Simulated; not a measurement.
# Timings for HF: PBE, CCSDTQ and more

HF has 2 atoms, and is taken here with a charge of −1 and with spin multiplicity 4, which need not be its ground state. A run at the CCSDTQ/aug-cc-pVDZ level (32 basis functions) needed 35 s, on one NVIDIA H100 GPU and 2 threads of an AMD EPYC 7R13 (Zen 3).

Neighbour distances: F–H 1.00 Å. Single points, computed with an electronic-structure code. Settings: aug-cc-pVDZ (32 functions).

| Method | Energy (hartree) | Correlation energy (hartree) | Wall time | Hardware | Notes |
| --- | --- | --- | --- | --- | --- |
| PBE | −99.94435 | – | 1.1 s | 1 thread, AMD EPYC 7R13 (Zen 3) | unrestricted |
| r²SCAN | −99.99788 | – | 1.4 s | 1 thread, AMD EPYC 7R13 (Zen 3) | unrestricted |
| HF | −99.65137 | – | 0.24 s | 1 thread, AMD EPYC 7R13 (Zen 3) | unrestricted |
| B3LYP | −100.04193 | – | 0.69 s | 1 thread, AMD EPYC 7R13 (Zen 3) | unrestricted |
| PBE0 | −99.94892 | – | 0.78 s | 1 thread, AMD EPYC 7R13 (Zen 3) | unrestricted |
| ωB97M-V | −100.00045 | – | 2.3 s | 1 thread, AMD EPYC 7R13 (Zen 3) | unrestricted |
| B2PLYP | −99.96435 | – | 2.4 s | 1 thread, AMD EPYC 7R13 (Zen 3) | 1 frozen orbital; unrestricted |
| RPA@PBE | −99.93708 | −0.29467 | 3.7 s | 1 thread, AMD EPYC 7R13 (Zen 3) | 1 frozen orbital; unrestricted |
| SC-NEVPT2(9,11) | −99.81733 | – | 34 s | 1 × NVIDIA H100 + 2 threads, AMD EPYC 7R13 (Zen 3) | frozen core; restricted open-shell |
| CCSD(T) | −99.83366 | −0.18229 | 2.0 s | 1 thread, AMD EPYC 7R13 (Zen 3) | 1 frozen orbital; unrestricted |
| CCSDT(Q) | −99.83403 | −0.18265 | 6.5 s | 1 thread, AMD EPYC 7R13 (Zen 3) | 1 frozen orbital; unrestricted |
| CCSDTQ | −99.83403 | −0.18266 | 35 s | 1 × NVIDIA H100 + 2 threads, AMD EPYC 7R13 (Zen 3) | 1 frozen orbital; unrestricted |

No ratio to PBE is drawn for the higher levels, because of different hardware or settings or searches for a lower state. The highest filled level lies above zero in at least one run, where the extra charge is then held only by the finite basis. CCSDTQ lies 0.37 millihartree below CCSD(T).

The CCSDTQ run was launched with `dft run in.yaml --threads 2 --pin off --events-out ev --progress --plain --max-ram 24576MiB --backend cuda --devices 0, --max-vram 18GiB`.

Times are wall-clock times, each measured once on a shared host, where other jobs can slow it. Other jobs may have used the GPU too. The times of the program are those of a development build of December 2026. Unless noted, its times include a search for a lower state from other starts. Results belong to these settings; their convergence is not shown here.
